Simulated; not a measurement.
# What PBE and PBE0 cost for K5H5

K5H5 has 10 atoms, and is taken here as neutral and with spin multiplicity 3, which need not be its ground state. A run at the PBE0-D4/def2-TZVP level (195 basis functions) needed 39 s, on 4 threads of an Arm Neoverse V1.

Neighbour distances: K–K 3.69 to 4.59 Å, K–H 2.41 to 2.68 Å. Single points, computed with an electronic-structure code. Settings: def2-TZVP (195 functions); unrestricted; no search from other starts. Each run used 4 threads of an Arm Neoverse V1.

| Method | Energy (hartree) | Wall time | Notes |
| --- | --- | --- | --- |
| PBE-D4 | −3001.39136 | 35 s | started from an earlier run |
| r²SCAN-D4 | −3002.29805 | 81 s | started from an earlier run |
| PBE0-D4 | −3001.62106 | 39 s |  |

No ratio to PBE-D4 is drawn for r²SCAN-D4 or PBE0-D4, because of different settings or a start from an earlier run.

The PBE0-D4 run was launched with `dft run in.yaml --threads 4 --pin off --events-out ev --progress --plain --max-ram 3916MiB`.

Times are wall-clock times, each measured once on a shared host, where other jobs can slow it. The times of the program are those of a development build of December 2026. Results belong to these settings; their convergence is not shown here.
